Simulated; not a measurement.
# How long does CCSD(T) take for AlSiH2O?

AlSiH2O has 5 atoms, and is taken here as neutral and with spin multiplicity 2. A run at the CCSD(T)/def2-SVP level (60 basis functions) needed 2.9 s, on 1 thread of an Arm Neoverse V2. Every run below took under a minute.

Neighbour distances: Si–O 1.66 Å, Al–O 1.72 Å, Si–H 1.50 Å. Single points, run with an electronic-structure code. Settings: def2-SVP (60 functions); unrestricted. Hardware for each run: 1 thread of an Arm Neoverse V2.

| Method | Energy (hartree) | Correlation energy (hartree) | Wall time | Notes |
| --- | --- | --- | --- | --- |
| PBE | −607.77421 | – | 1.8 s |  |
| r²SCAN | −608.05091 | – | 5.4 s |  |
| HF | −606.69480 | – | 1.3 s |  |
| B3LYP | −608.18776 | – | 2.3 s |  |
| PBE0-D4 | −607.82762 | – | 2.6 s |  |
| ωB97M-V | −608.08543 | – | 11 s |  |
| MP2 | −607.00266 | −0.30786 | 0.86 s | 11 frozen orbitals |
| CCSD(T) | −607.04102 | −0.34622 | 2.9 s | 11 frozen orbitals |

No ratio to PBE is drawn for the higher levels, because of different settings or searches for a lower state. MP2 gives 89 % of the correlation energy of CCSD(T).

The CCSD(T) run was launched with `dft run job.yaml --threads 1 --pin off --max-ram 3480MiB --events-out events.jsonl --progress --plain --runs-dir runs`.

Each time is the wall time of a single run on a shared host, where other jobs can slow it. The times of the program are those of a development build of December 2026. Unless noted, its times include a search for a lower state from other starts. Results belong to these settings; their convergence is not shown here.
